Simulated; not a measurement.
# How long does HSE06 take for NaGa47N47?

The system is a supercell of composition NaGa47N47. A run at the HSE06 level (95 atoms, 1×1×1 shifted k mesh) finished in 87 s, on one NVIDIA H100 GPU and 4 threads of an AMD EPYC 7R13 (Zen 3), building on an earlier run. Every run below took under five minutes.

Cell: 95 atoms, edges of 11.150, 11.150 and 10.487 Å, angles of 90°, 90° and 120°, 11.88 Å³ per atom. Single points with forces, computed with an electronic-structure code. Settings: spin-polarised; total moment held. Each run used one NVIDIA H100 GPU and 4 threads of an AMD EPYC 7R13 (Zen 3).
- PBE (plane waves to 420 eV with PAW (an earlier set); 2×2×2 shifted mesh; started from an earlier run; also populations, field gradients and analysis of states): 28 s; gap 0.52 eV, largest force 0.034 eV/Å, net moment 1.00 μB
- r²SCAN (plane waves to 500 eV with PAW (an earlier set); 1×1×1 shifted mesh): 7.8 s; gap 0.94 eV, largest force 0.244 eV/Å, net moment 1.00 μB
- HSE06 (plane waves to 420 eV with PAW (an earlier set); 1×1×1 shifted mesh; started from an earlier run; also populations, field gradients and analysis of states): 87 s; gap 1.41 eV, largest force 0.422 eV/Å, net moment 1.00 μB

No ratio to PBE is drawn for r²SCAN or HSE06, since the runs differ in settings.

Each time is the wall time of a single run on a host shared with other jobs, which makes it rough. Other jobs may have used the GPU too. The program was a development build of December 2026, and later builds may differ in speed. With spin, its times can include a search for a lower state. Gaps lie between the cell's highest filled and lowest empty level on the k mesh. Results belong to these settings; their convergence is not shown here.
